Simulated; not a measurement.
# Timings for Si2HOF2: r²SCAN and PBE0

Si2HOF2 (SMILES F[SiH](F)[O+]=[Si]) has 6 atoms, and is taken here with a charge of +1 and with spin multiplicity 3, which need not be its ground state. A run at the PBE0/def2-TZVPD level (215 basis functions) needed 17 s, on 2 threads of an Intel Xeon 6975P-C (Granite Rapids). Every run below took under a minute.

Neighbour distances: Si–F 1.58 Å, Si–O 1.56 to 1.73 Å, Si–H 1.45 Å. Single point, run with an electronic-structure code. Settings: def2-TZVPD (215 functions); unrestricted. PBE0 took 17 s on 2 threads of an Intel Xeon 6975P-C (Granite Rapids). Result: energy −853.87396 hartree.

Another geometry was used too. Neighbour distances: Si–F 1.57 Å, Si–O 1.54 to 1.72 Å, Si–H 1.43 Å. Single point, run with an electronic-structure code. Settings: def2-SVP (83 functions); unrestricted; no search from other starts. r²SCAN-D4 took 1.8 s on 2 threads of an Intel Xeon 6975P-C (Granite Rapids). Result: energy −853.65081 hartree.

The PBE0/def2-TZVPD run was launched with `dft run input.yaml --threads 2 --pin off --max-ram 4350MiB --events-out events.jsonl --progress --plain --runs-dir runs`.

Each time is the wall time of a single run on a shared host, where other jobs can slow it. The times of the program are those of a development build of December 2026. Unless noted, its times include a search for a lower state from other starts. The results hold for the settings shown, and need not be converged.
